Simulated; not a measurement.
# CH5AlNO: results and run times by method

CH5AlNO has 9 atoms, and is taken here as neutral and with spin multiplicity 2. A run at the r²SCAN-D4/def2-SVP level (85 basis functions) took 2.2 s, on 2 threads of an Arm Neoverse V2. Every run below took under ten seconds.

Neighbour distances include: Al–O 1.88 Å, Al–N 2.01 Å, Al–C 2.27 Å, C–O 1.27 Å. Single points, run with an electronic-structure code. Settings: unrestricted. Each one ran with 2 threads of an Arm Neoverse V2.
- r²SCAN-D4 (def2-SVP, 85 functions; no search from other starts): 2.2 s; energy −413.14986 hartree
- HF (STO-3G, 29 functions): 0.16 s; energy −406.81122 hartree

No cost ratio is given, since the runs differ in settings.

The r²SCAN-D4/def2-SVP run was launched with `dft run input.yaml --threads 2 --pin off --max-ram 4350MiB --events-out events.jsonl --progress --plain --runs-dir runs`.

Each time is the wall time of a single run on a shared host, where other jobs can slow it. The program was a development build of December 2026, and later builds may differ in speed. Unless noted, its times include a search for a lower state from other starts. The results hold for the settings shown, and need not be converged.
